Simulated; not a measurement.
# C17H28O at 3 levels of theory: results, times and hardware

C17H28O has 46 atoms, and is taken here with a charge of +1 and with spin multiplicity 4, which need not be its ground state. A run at the PBE0-D4/def2-TZVP level (726 basis functions) took 14 s, on one NVIDIA H100 GPU and 2 threads of an AMD EPYC 7R13 (Zen 3).

Neighbour distances: C–O 1.44 Å, C–C 1.49 to 1.55 Å, C–H 1.10 to 1.12 Å. No bond of normal length joins C12H17O and C5H11, which come within 2.54 Å. Single points, run with an electronic-structure code. Settings: def2-TZVP (726 functions); unrestricted; no search from other starts; density fitting. Hardware for each run: one NVIDIA H100 GPU and 2 threads of an AMD EPYC 7R13 (Zen 3).
- PBE-D4 (started from an earlier run): 10 s; energy −738.80375 hartree
- r²SCAN-D4 (started from an earlier run): 12 s; energy −739.33145 hartree
- PBE0-D4: 14 s; energy −738.89907 hartree

No ratio to PBE-D4 is drawn for r²SCAN-D4 or PBE0-D4, because of different settings or a start from an earlier run.

The PBE0-D4 run was launched with `dft run in.yaml --threads 2 --pin off --events-out ev --progress --plain --max-ram 22528MiB --backend cuda --devices 0, --max-vram 18GiB`.

Times are wall-clock times, each measured once on a host shared with other jobs, which makes it rough. Other jobs may have used the GPU too. The program was a development build of December 2026, and later builds may differ in speed. The results hold for the settings shown, and need not be converged.
